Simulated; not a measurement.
Timings for CBF: r²SCAN, CCSD(T) and more

CBF (SMILES [C+]#[B-]F) has 3 atoms, and is taken here as neutral and with spin multiplicity 1. A run at the CCSD(T)/def2-TZVPP level (93 basis functions) needed 18 s, on 1 thread of an AMD EPYC (Zen 3). Every run below took under a minute.

Neighbour distances: B–F 1.29 Å, B–C 1.48 Å. Single points, computed with an electronic-structure code. Hardware for each run: 1 thread of an AMD EPYC (Zen 3).

Method   Basis                       Energy (hartree)  Correlation energy (hartree)  HOMO–LUMO gap (eV)  Dipole (D)  Wall time  Notes
PBE0     def2-TZVPD (114 functions)  −162.47718        –                             1.95                2.51        4.5 s      also forces
CCSD(T)  def2-TZVPP (93 functions)   −162.36628        −0.48606                      –                   –           18 s       3 frozen orbitals

No ratio is drawn from the two times, since the runs differ in settings. A busy host probably lengthened the run of CCSD(T)/def2-TZVPP.

Another geometry was used too. Neighbour distances: B–F 1.29 Å, B–C 1.38 Å. Single point, computed with an electronic-structure code. Settings: def2-SVP (42 functions); no search from other starts. r²SCAN-D4 took 1.2 s on 1 thread of an Arm Neoverse N1. Result: energy −162.35916 hartree, HOMO–LUMO gap 0.11 eV.

The CCSD(T)/def2-TZVPP run was launched with:
    dft run input.yaml --threads 1 --pin off --max-ram 2610MiB --events-out events.jsonl --progress --plain --runs-dir runs

Times are wall-clock times, each measured once on a shared host, where other jobs can slow it. The program was a development build of December 2026, and later builds may differ in speed. Unless noted, its times include a search for a lower state from other starts. The results hold for the settings shown, and need not be converged.
